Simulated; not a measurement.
Ru2Al3: results and run times by method

The system is a crystal of composition Ru2Al3. A relaxation of cell and atoms at the r²SCAN level (5 atoms, 12×12×8 k mesh) needed 2.9 min, on 1 thread of an Arm Neoverse V2. Every run below took under five minutes.

Starting cell: 5 atoms, space group P-3m1, edges of 4.213, 4.213 and 5.110 Å, angles of 90°, 90° and 120°, 15.71 Å³ per atom. Relaxations of cell and atoms, run with an electronic-structure code. Settings: a 12×12×8 k mesh; no spin polarisation.

Method  Basis        Relaxed volume (Å³/atom)  Gap (eV)  Wall time  Hardware
PBE     PAW, 420 eV  15.64                     none      57 s       1 thread, Intel Xeon at 2.7 GHz
r²SCAN  PAW, 500 eV  15.32                     none      2.9 min    1 thread, Arm Neoverse V2

No cost ratio is given, since the runs differ in hardware and settings.

The r²SCAN run was launched with:
    dft run input.yaml --threads 1 --pin off --max-ram 3072MiB --backend cpu --events-out ev --progress --plain --runs-dir out

Times are wall-clock times, each measured once on a shared host, where other jobs can slow it. The program was a development build of December 2026, and later builds may differ in speed. Results belong to these settings; their convergence is not shown here.
